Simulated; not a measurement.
# Mg4S3O at 2 levels of theory: results, times and hardware

The system is a crystal of composition Mg4S3O. A run at the r²SCAN level (8 atoms, 6×6×6 k mesh) took 14 s, on 2 threads of an Arm Neoverse V2. Every run below took under a minute.

Cell: 8 atoms, space group I-42m, edges of 6.521 Å, angles of 131°, 131° and 71.9°, 19.34 Å³ per atom. Single points with forces and stress, computed with an electronic-structure code. Settings: a 6×6×6 k mesh; no spin polarisation. Hardware for each run: 2 threads of an Arm Neoverse V2.
- PBE (plane waves to 420 eV with PAW; also bands on a path): 8.7 s; gap 2.56 eV, pressure 1.4 GPa, largest force 0.036 eV/Å
- r²SCAN (plane waves to 500 eV with PAW): 14 s; gap 3.11 eV, pressure 0.0 GPa, largest force 0.005 eV/Å

No ratio is drawn from the two times, since the runs differ in settings.

The r²SCAN run was launched with `dft run input.yaml --threads 2 --pin off --max-ram 3686MiB --backend cpu --events-out ev --progress --plain --runs-dir out`.

Each time is the wall time of a single run on a shared host, where other jobs can slow it. The program was a development build of December 2026, and later builds may differ in speed. Gaps are read on the k mesh, which can miss the band edges. The results hold for the settings shown, and need not be converged.
